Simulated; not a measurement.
# KO3Cl at 3 levels of theory: results, times and hardware

The system is a crystal of composition KO3Cl. A run at the HSE06 level (5 atoms, 6×6×6 k mesh) took 13 min, on 1 thread of an Intel Xeon 6975P-C (Granite Rapids).

Cell: 5 atoms, space group R3m, edges of 4.585 Å, angles of 78.5°, 18.26 Å³ per atom. Single points, computed with an electronic-structure code. Settings: a 6×6×6 k mesh; no spin polarisation. Hardware for each run: 1 thread of an Intel Xeon 6975P-C (Granite Rapids).

| Method | Basis | Gap (eV) | Pressure (GPa) | Largest force (eV/Å) | Wall time | Notes |
| --- | --- | --- | --- | --- | --- | --- |
| PBE | PAW, 420 eV | 5.21 | – | – | 4.3 s | started from an earlier run; also analysis of states |
| r²SCAN | PAW, 500 eV | 5.65 | – | – | 10 s | started from an earlier run; also analysis of states |
| HSE06 | PAW, 420 eV | 6.87 | −3.9 | 1.330 | 13 min | also forces, stress, bands on a path, DOS and populations |

No ratio to PBE is drawn for r²SCAN or HSE06, since the runs differ in settings. The gap is 1.66 eV wider with HSE06 than with PBE. The forces show that the atoms are well away from equilibrium.

The HSE06 run was launched with `dft run input.yaml --threads 1 --pin off --max-ram 2560MiB --backend cpu --events-out ev --progress --plain --runs-dir out`.

Each time is the wall time of a single run on a host shared with other jobs, which makes it rough. The times of the program are those of a development build of December 2026. Gaps are read on the k mesh, which can miss the band edges. Results belong to these settings; their convergence is not shown here.
